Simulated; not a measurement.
# GaN: results and run times by method

The system is a periodic cell of composition GaN. A run at the HSE06 level (128 atoms, 1×1×1 k mesh) took 93 s, on one NVIDIA GB300 GPU and 8 threads of an Arm Neoverse V2.

Cell: 128 atoms, space group F-43m, edges of 12.723 Å, angles of 60°, 11.38 Å³ per atom. Single points with forces, populations and analysis of states, run with an electronic-structure code. Settings: a 1×1×1 k mesh; no spin polarisation. Each run used one NVIDIA GB300 GPU and 8 threads of an Arm Neoverse V2.
- r²SCAN (plane waves to 500 eV with PAW): 7.4 s; gap 2.15 eV
- HSE06 (plane waves to 420 eV with PAW): 93 s; gap 3.03 eV

No cost ratio is given, since the runs differ in settings.

Each time is the wall time of a single run on a shared host, where other jobs can slow it. Other jobs may have used the GPU too. The program was a development build of December 2026, and later builds may differ in speed. Gaps are read on the k mesh, which can miss the band edges. Results belong to these settings; their convergence is not shown here.
